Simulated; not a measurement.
# C5H3N2: results and run times by method

C5H3N2 (SMILES N#Cc1ccc[n-]1) has 10 atoms, and is taken here with a charge of −1 and with spin multiplicity 1. A run at the CCSD(T)/def2-SVPD level (164 basis functions) needed 45 s, on 4 threads of an Arm Neoverse V1. Every run below took under a minute.

Neighbour distances: C–N 1.18 to 1.38 Å, C–C 1.41 to 1.43 Å, C–H 1.10 Å. Single points, run with an electronic-structure code. Each one ran with 4 threads of an Arm Neoverse V1.

| Method | Basis | Energy (hartree) | Correlation energy (hartree) | Wall time | Notes |
| --- | --- | --- | --- | --- | --- |
| MP2 | def2-TZVPPD (310 functions) | −301.28266 | −1.19338 | 9.6 s | 7 frozen orbitals |
| CCSD(T) | def2-SVPD (164 functions) | −300.84752 | −1.08626 | 45 s | 7 frozen orbitals |

No ratio is drawn from the two times, since the runs differ in settings.

Another geometry was used too. Neighbour distances: C–N 1.16 to 1.37 Å, C–C 1.38 to 1.41 Å, C–H 1.08 Å. Single point, computed with an electronic-structure code. Settings: def2-SVPD (164 functions); no search from other starts. r²SCAN-D4 took 1.7 s on 4 threads of an Arm Neoverse V1. Result: energy −301.48214 hartree.

The CCSD(T)/def2-SVPD run was launched with `dft run input.yaml --threads 4 --pin off --max-ram 7830MiB --events-out events.jsonl --progress --plain --runs-dir runs`.

Times are wall-clock times, each measured once on a shared host, where other jobs can slow it. The times of the program are those of a development build of December 2026. Unless noted, its times include a search for a lower state from other starts. The results hold for the settings shown, and need not be converged.
